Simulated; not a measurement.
# Timings for C2H5AlMg: HF and r²SCAN

C2H5AlMg (SMILES C[CH]1[Mg][AlH]1) has 9 atoms, and is taken here as neutral and with spin multiplicity 1. A run at the r²SCAN-D4/def2-SVP level (89 basis functions) finished in 2.2 s, on 2 threads of an Arm Neoverse V1.

Neighbour distances include: Mg–Al 2.54 Å, Al–C 1.98 Å, Mg–C 2.31 Å, C–C 1.54 Å. Single points, computed with an electronic-structure code. Each run used 2 threads of an Arm Neoverse V1.
- r²SCAN-D4 (def2-SVP, 89 functions; no search from other starts): 2.2 s; energy −521.30670 hartree
- HF (STO-3G, 33 functions): 0.16 s; energy −513.59396 hartree

No ratio is drawn from the two times, since the runs differ in settings.

The r²SCAN-D4/def2-SVP run was launched with `dft run input.yaml --threads 2 --pin off --max-ram 4350MiB --events-out events.jsonl --progress --plain --runs-dir runs`.

Times are wall-clock times, each measured once on a shared host, where other jobs can slow it. The times of the program are those of a development build of December 2026. Unless noted, its times include a search for a lower state from other starts. Results belong to these settings; their convergence is not shown here.
